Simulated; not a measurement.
# What PBE and CCSDT(Q) cost for Ge2O

Ge2O has 3 atoms, and is taken here as neutral and with spin multiplicity 1. A run at the CCSDT(Q)/cc-pVDZ level (68 basis functions) finished in 27 s, on 1 thread of an Arm Neoverse V1. Every run below took under five minutes.

Neighbour distances: Ge–Ge 2.38 Å, Ge–O 1.63 Å. Single points, computed with an electronic-structure code. Each run used 1 thread of an Arm Neoverse V1.

| Method | Basis | Energy (hartree) | Correlation energy (hartree) | Dipole (D) | Wall time | Notes |
| --- | --- | --- | --- | --- | --- | --- |
| PBE | cc-pVDZ (68 functions) | −4228.42749 | – | – | 20 s | unrestricted |
| B97M-V | cc-pVDZ (68 functions) | −4228.30331 | – | – | 88 s | unrestricted |
| r²SCAN | cc-pVDZ (68 functions) | −4229.06448 | – | 2.75 | 53 s | unrestricted; also forces |
| HF | cc-pVDZ (68 functions) | −4225.46922 | – | – | 15 s | unrestricted |
| B3LYP | cc-pVDZ (68 functions) | −4229.20944 | – | – | 18 s | unrestricted |
| r²SCANh | cc-pVDZ (68 functions) | −4229.03946 | – | – | 37 s | unrestricted |
| ωB97M-V | cc-pVDZ (68 functions) | −4228.86857 | – | 2.90 | 50 s | unrestricted; also forces |
| B2PLYP | cc-pVDZ (68 functions) | −4228.23016 | – | – | 26 s | 29 frozen orbitals; unrestricted |
| MP2 | def2-SVPD (99 functions) | −4225.28258 | −0.36624 | – | 8.5 s | 29 frozen orbitals |
| RPA@PBE | cc-pVDZ (68 functions) | −4225.95743 | −0.54559 | – | 27 s | 29 frozen orbitals; unrestricted |
| CCSD(T) | cc-pVDZ (68 functions) | −4225.81916 | −0.38420 | – | 12 s | 29 frozen orbitals; also forces |
| CCSDT(Q) | cc-pVDZ (68 functions) | −4225.82770 | −0.39273 | – | 27 s | 29 frozen orbitals |

No ratio to PBE/cc-pVDZ is drawn for the higher levels, because of different settings or searches for a lower state. ⟨S²⟩ of the unrestricted determinant reaches 1.02, against 0.00 for a pure spin state. CCSDT(Q)/cc-pVDZ lies 8.54 millihartree below CCSD(T)/cc-pVDZ.

The CCSDT(Q)/cc-pVDZ run was launched with `dft run in.yaml --threads 1 --pin off --events-out ev --progress --plain --max-ram 2393MiB`.

Times are wall-clock times, each measured once on a shared host, where other jobs can slow it. The times of the program are those of a development build of December 2026. Unless noted, its times include a search for a lower state from other starts. Results belong to these settings; their convergence is not shown here.
